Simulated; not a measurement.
# The cost of calculations on CCl4O3Zn

CCl4O3Zn has 9 atoms, and is taken here with a charge of −3 and with spin multiplicity 2. A run at the B3LYP-D4/def2-SVP level (159 basis functions) finished in 33 s, on 4 threads of an Intel Xeon at 2.5 GHz, building on an earlier run.

Neighbour distances: Zn–Cl 2.33 Å, Zn–O 2.01 Å, Zn–C 2.41 Å, C–O 1.25 to 1.32 Å. No bond of normal length joins CCl2O3Zn, Cl and Cl, which come within 16.04 Å. Single points, computed with an electronic-structure code. Settings: def2-SVP (159 functions); unrestricted; no search from other starts. Each run used 4 threads of an Intel Xeon at 2.5 GHz.
- PBE-D4 (started from an earlier run): 24 s; energy −3881.84743 hartree
- B3LYP-D4 (started from an earlier run): 33 s; energy −3883.23760 hartree
- PBE0-D4: 55 s; energy −3882.00120 hartree

No ratio to PBE-D4 is drawn for B3LYP-D4 or PBE0-D4, because of different settings or a start from an earlier run. The highest filled level lies above zero in at least one run, where the extra charge is then held only by the finite basis.

The B3LYP-D4 run was launched with `dft run in.yaml --threads 4 --pin off --events-out ev --progress --plain --max-ram 4787MiB`.

Each time is the wall time of a single run on a host shared with other jobs, which makes it rough. The program was a development build of December 2026, and later builds may differ in speed. Results belong to these settings; their convergence is not shown here.
